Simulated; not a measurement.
# Au: results and run times by method

The system is a crystal of composition Au. A relaxation of the atoms and part of the cell at the r²SCAN level (4 atoms, 9×4×17 k mesh) needed 62 s, on 8 threads of an Arm Neoverse V1.

Starting cell: 3 atoms, space group Immm, edges of 6.323 Å, angles of 133.2°, 128.2° and 72.4°, 47.20 Å³ per atom. Relaxation of cell and atoms, computed with an electronic-structure code. Settings: plane waves to 420 eV with PAW; a 6×6×6 k mesh; no spin polarisation. PBE took 60 s on 2 threads of an AMD EPYC 7R13 (Zen 3). Result: relaxed volume 21.59 Å³/atom, no gap.

Starting cell: 4 atoms, space group Fmmm, edges of 4.043, 8.995 and 2.830 Å, angles of 90°, 135.6° and 90°, 18.01 Å³ per atom. Relaxation of the atoms and part of the cell, run with an electronic-structure code. Settings: plane waves to 500 eV with PAW; a 9×4×17 k mesh; no spin polarisation. r²SCAN took 62 s on 8 threads of an Arm Neoverse V1. Result: relaxed volume 17.77 Å³/atom, no gap.

The r²SCAN run was launched with `dft run input.yaml --threads 8 --pin off --max-ram 20480MiB --backend cpu --events-out ev --progress --plain --runs-dir out`.

Times are wall-clock times, each measured once on a host shared with other jobs, which makes it rough. The program was a development build of December 2026, and later builds may differ in speed. The results hold for the settings shown, and need not be converged.
